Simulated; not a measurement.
# The cost of calculations on C2H6FInO

C2H6FInO has 11 atoms, and is taken here as neutral and with spin multiplicity 1. A run at the CCSD(T)/def2-TZVPP level (258 basis functions) took 5.2 min, on 4 threads of an Arm Neoverse V2. Every run below took under ten minutes.

Neighbour distances include: In–O 2.05 Å, C–F 1.41 Å, C–C 1.50 Å, O–H 0.96 Å. No bond of normal length joins C2H5F and InHO, which come within 2.43 Å. Single points, run with an electronic-structure code. Settings: core potential. Hardware for each run: 4 threads of an Arm Neoverse V2.

| Method | Basis | Energy (hartree) | Correlation energy (hartree) | HOMO–LUMO gap (eV) | Dipole (D) | Wall time | Notes |
| --- | --- | --- | --- | --- | --- | --- | --- |
| PBE-D4 | def2-TZVPP (258 functions) | −444.90433 | – | 3.71 | 0.51 | 2.7 s | also forces |
| r²SCAN-D4 | def2-TZVPP (258 functions) | −445.12281 | – | 4.12 | 0.63 | 4.8 s | also forces |
| B3LYP-D4 | def2-TZVPP (258 functions) | −445.27322 | – | 5.02 | 0.43 | 5.5 s | also forces |
| PBE0-D4 | def2-TZVPP (258 functions) | −444.90860 | – | 5.38 | – | 3.2 s |  |
| ωB97X-V | def2-TZVPP (258 functions) | −445.07247 | – | 9.16 | – | 8.0 s |  |
| B2PLYP | def2-TZVPP (258 functions) | −444.79241 | – | – | – | 7.0 s | 8 frozen orbitals |
| MP2 | def2-QZVPP (490 functions) | −444.29095 | −1.38736 | – | – | 24 s | 8 frozen orbitals |
| CCSD(T) | def2-TZVPP (258 functions) | −444.07907 | −1.18869 | – | – | 5.2 min | 8 frozen orbitals |

At the same numerical settings on the same kind of machine, r²SCAN-D4/def2-TZVPP took about 1.8 times as long as PBE-D4/def2-TZVPP, and B3LYP-D4/def2-TZVPP about 2.1 times. No ratio to PBE-D4/def2-TZVPP is drawn for the other higher levels, since the runs differ in settings.

The CCSD(T)/def2-TZVPP run was launched with `dft run in.yaml --threads 4 --pin off --events-out ev --progress --plain --max-ram 10444MiB`.

Each time is the wall time of a single run on a shared host, where other jobs can slow it. The times of the program are those of a development build of December 2026. Unless noted, its times include a search for a lower state from other starts. The results hold for the settings shown, and need not be converged.
